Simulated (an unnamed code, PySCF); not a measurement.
# Timings for C4H8F2: PBE, CCSD(T) and more

C4H8F2 (SMILES CC(F)CCF) has 14 atoms, and is taken here as neutral and with spin multiplicity 1. A run at the CCSD(T)/def2-TZVPP level (298 basis functions) finished in 4.0 min in the unnamed code, on 4 threads of an AMD EPYC 9R45 (Zen 5).

Neighbour distances: C–F 1.39 to 1.40 Å, C–C 1.51 Å, C–H 1.09 to 1.10 Å. Single points, computed with the unnamed code. Each run used 4 threads of an AMD EPYC 9R45 (Zen 5).

| Method | Basis | Energy (hartree) | Correlation energy (hartree) | HOMO–LUMO gap (eV) | Dipole (D) | Wall time | Notes |
| --- | --- | --- | --- | --- | --- | --- | --- |
| LDA | def2-TZVPP (298 functions) | −354.32172 | – | 7.86 | – | 0.60 s |  |
| revPBE-D4 | def2-TZVPP (298 functions) | −356.98660 | – | 7.97 | – | 0.90 s |  |
| B97M-V | def2-TZVPP (298 functions) | −357.00915 | – | 8.64 | – | 3.1 s |  |
| r²SCAN-D4 | def2-TZVPP (298 functions) | −356.89866 | – | 9.05 | 2.05 | 1.9 s | also forces |
| HSE06-D4 | def2-TZVPP (298 functions) | −356.68241 | – | 9.60 | – | 1.5 s |  |
| PBE0-D4 | def2-TZVPP (298 functions) | −356.70085 | – | 10.38 | – | 1.4 s |  |
| ωB97X-V | def2-TZVPP (298 functions) | −356.96962 | – | 14.72 | – | 3.1 s |  |
| B2PLYP | def2-TZVPP (298 functions) | −356.82087 | – | – | – | 2.5 s | 6 frozen orbitals |
| MP2 | def2-QZVPP (582 functions) | −356.45413 | −1.28079 | – | – | 12 s | 6 frozen orbitals |
| RPA@PBE | def2-TZVPP (298 functions) | −356.99265 | −1.90036 | – | – | 2.6 s | 6 frozen orbitals |
| CCSD(T) | def2-TZVPP (298 functions) | −356.43202 | −1.27461 | – | – | 4.0 min | 6 frozen orbitals |

At the same numerical settings on the same kind of machine, B2PLYP/def2-TZVPP took about 0.79 times as long as B97M-V/def2-TZVPP, RPA@PBE/def2-TZVPP about 0.83 times and CCSD(T)/def2-TZVPP about 77 times. A ratio under one can come from fewer iterations or a quieter host. No ratio to B97M-V/def2-TZVPP is drawn for MP2/def2-QZVPP, since the runs differ in settings.

Another geometry was used too. Neighbour distances: C–F 1.38 to 1.39 Å, C–C 1.52 to 1.53 Å, C–H 1.09 to 1.10 Å. NMR calculations, computed with PySCF 2.14.0 (with in-house routines). Settings: density fitting.

| Method | Basis | Mean C shielding (ppm) | Mean H shielding (ppm) | HOMO–LUMO gap (eV) | Hardware | Notes |
| --- | --- | --- | --- | --- | --- | --- |
| PBE | pcSseg-1 (142 functions) | 120.6 | 28.76 | 8.13 | 1 thread, Arm Neoverse V2 | also field gradients |
| PBE0 | cc-pVDZ (124 functions) | 141.1 | 29.07 | 10.86 | 1 thread, Arm Neoverse V1 |  |

The CCSD(T)/def2-TZVPP run was launched with `dft run in.yaml --threads 4 --pin off --events-out ev --progress --plain --max-ram 11315MiB`.

Each time is the wall time of a single run on a shared host, where other jobs can slow it. The times of the unnamed code are those of a development build of December 2026. Unless noted, its times include a search for a lower state from other starts. The results hold for the settings shown, and need not be converged.
